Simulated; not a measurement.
# The cost of calculations on C2H7GeNO

C2H7GeNO (SMILES C=C(N)[O][GeH3]) has 12 atoms, and is taken here as neutral and with spin multiplicity 1. A run at the CCSD(T)/def2-TZVPP level (270 basis functions) took 7.1 min, on 4 threads of an Arm Neoverse V1. Every run below took under ten minutes.

Neighbour distances include: Ge–O 1.81 Å, C–O 1.35 Å, C–N 1.40 Å, C–C 1.33 Å. Single points, computed with an electronic-structure code. Hardware for each run: 4 threads of an Arm Neoverse V1.

| Method | Basis | Energy (hartree) | Correlation energy (hartree) | HOMO–LUMO gap (eV) | Dipole (D) | Wall time | Notes |
| --- | --- | --- | --- | --- | --- | --- | --- |
| PBE-D4 | def2-TZVPP (270 functions) | −2286.91676 | – | 4.26 | 1.99 | 3.1 s | also forces |
| r²SCAN-D4 | def2-TZVPP (270 functions) | −2287.35721 | – | 4.81 | 2.06 | 6.5 s | also forces |
| PBE0-D4 | def2-TZVPP (270 functions) | −2286.98233 | – | 6.27 | – | 4.2 s |  |
| ωB97M-V | def2-TZVPP (270 functions) | −2287.27547 | – | 10.20 | 2.06 | 16 s | also forces |
| ωB97X-V | def2-TZVPP (270 functions) | −2287.22315 | – | 10.58 | – | 11 s |  |
| B2PLYP | def2-TZVPP (270 functions) | −2286.94475 | – | – | – | 8.5 s | 13 frozen orbitals |
| MP2 | def2-QZVPP (527 functions) | −2285.97151 | −1.35051 | – | – | 39 s | 13 frozen orbitals |
| CCSD(T) | def2-TZVPP (270 functions) | −2285.67454 | −1.10564 | – | – | 7.1 min | 13 frozen orbitals |

On like hardware and at like settings, r²SCAN-D4/def2-TZVPP took about 2.1 times as long as PBE-D4/def2-TZVPP, and ωB97M-V/def2-TZVPP about 5.2 times. No ratio to PBE-D4/def2-TZVPP is drawn for the other higher levels, since the runs differ in settings.

The CCSD(T)/def2-TZVPP run was launched with `dft run in.yaml --threads 4 --pin off --events-out ev --progress --plain --max-ram 10444MiB`.

Times are wall-clock times, each measured once on a shared host, where other jobs can slow it. The program was a development build of December 2026, and later builds may differ in speed. Unless noted, its times include a search for a lower state from other starts. Results belong to these settings; their convergence is not shown here.
